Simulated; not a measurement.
What PBE and r²SCAN cost for Ca4Ge2N

The system is a crystal of composition Ca4Ge2N. A run at the r²SCAN level (7 atoms, 10×10×10 k mesh) took 82 s, on 1 thread of an Intel Xeon at 2.7 GHz. Every run below took under five minutes.

Cell: 7 atoms, space group I4/mmm, edges of 8.023 Å, angles of 144.6°, 144.6° and 51°, 24.67 Å³ per atom. Single points with forces and stress, run with an electronic-structure code. Settings: a 10×10×10 k mesh; no spin polarisation. Each run used 1 thread of an Intel Xeon at 2.7 GHz.

Method  Basis        Gap (eV)  Pressure (GPa)  Largest force (eV/Å)  Wall time  Notes
PBE     PAW, 420 eV  none      0.0             0.001                 3.1 min    also bands on a path, DOS, Bader charges, populations and fields on a grid
r²SCAN  PAW, 500 eV  none      −0.8            0.057                 82 s

No ratio is drawn from the two times, since the runs differ in settings.

The r²SCAN run was launched with:
    dft run input.yaml --threads 1 --pin off --max-ram 2560MiB --backend cpu --events-out ev --progress --plain --runs-dir out

Each time is the wall time of a single run on a host shared with other jobs, which makes it rough. The times of the program are those of a development build of December 2026. The results hold for the settings shown, and need not be converged.
